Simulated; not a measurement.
# What PBE and CCSD(T) cost for C2H3FGeO

C2H3FGeO (SMILES FC=[C]1[O][GeH2]1) has 8 atoms, and is taken here as neutral and with spin multiplicity 1. A run at the CCSD(T)/def2-TZVPP level (214 basis functions) took 2.0 min, on 4 threads of an Arm Neoverse V2.

Neighbour distances include: Ge–O 1.87 Å, Ge–C 1.86 Å, C–F 1.34 Å, C–O 1.36 Å. Single points, computed with an electronic-structure code. Each run used 4 threads of an Arm Neoverse V2.

| Method | Basis | Energy (hartree) | Correlation energy (hartree) | HOMO–LUMO gap (eV) | Dipole (D) | Wall time | Notes |
| --- | --- | --- | --- | --- | --- | --- | --- |
| PBE-D4 | def2-TZVPP (214 functions) | −2329.53447 | – | 3.14 | 3.78 | 2.3 s | also forces |
| r²SCAN-D4 | def2-TZVPP (214 functions) | −2329.97962 | – | 3.53 | 3.93 | 4.1 s | also forces |
| B3LYP-D4 | def2-TZVPP (214 functions) | −2330.16342 | – | 4.72 | 4.19 | 3.7 s | also forces |
| PBE0-D4 | def2-TZVPP (214 functions) | −2329.58162 | – | 5.19 | – | 2.6 s |  |
| ωB97X-V | def2-TZVPP (214 functions) | −2329.83153 | – | 9.53 | – | 6.5 s |  |
| B2PLYP | def2-TZVPP (214 functions) | −2329.57004 | – | – | – | 4.2 s | 13 frozen orbitals |
| MP2 | def2-QZVPP (407 functions) | −2328.58540 | −1.37598 | – | – | 16 s | 13 frozen orbitals |
| CCSD(T) | def2-TZVPP (214 functions) | −2328.26078 | −1.10525 | – | – | 2.0 min | 13 frozen orbitals |

At the same numerical settings on the same kind of machine, r²SCAN-D4/def2-TZVPP took about 1.8 times as long as PBE-D4/def2-TZVPP, and B3LYP-D4/def2-TZVPP about 1.6 times. No ratio to PBE-D4/def2-TZVPP is drawn for the other higher levels, since the runs differ in settings.

The CCSD(T)/def2-TZVPP run was launched with `dft run in.yaml --threads 4 --pin off --events-out ev --progress --plain --max-ram 10444MiB`.

Each time is the wall time of a single run on a host shared with other jobs, which makes it rough. The times of the program are those of a development build of December 2026. Unless noted, its times include a search for a lower state from other starts. Results belong to these settings; their convergence is not shown here.
